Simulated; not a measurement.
# RbIn3: results and run times by method

The system is a crystal of composition RbIn3. A relaxation of cell and atoms at the r²SCAN level (4 atoms, 4×4×4 k mesh) took 25 s, on 1 thread of an Arm Neoverse V1. Every run below took under a minute.

Starting cell: 4 atoms, space group Pm-3m, edges of 4.808 Å, angles of 90°, 27.78 Å³ per atom. Relaxations of cell and atoms, run with an electronic-structure code. Settings: a 4×4×4 k mesh; no spin polarisation.
- PBE (plane waves to 420 eV with PAW): 14 s on 1 thread of an AMD EPYC 7R43 (Zen 3); relaxed volume 33.39 Å³/atom, no gap
- r²SCAN (plane waves to 500 eV with PAW): 25 s on 1 thread of an Arm Neoverse V1; relaxed volume 32.17 Å³/atom, no gap

No cost ratio is given, since the runs differ in hardware and settings.

The r²SCAN run was launched with `dft run input.yaml --threads 1 --pin off --max-ram 2560MiB --backend cpu --events-out ev --progress --plain --runs-dir out`.

Each time is the wall time of a single run on a host shared with other jobs, which makes it rough. The times of the program are those of a development build of December 2026. Results belong to these settings; their convergence is not shown here.
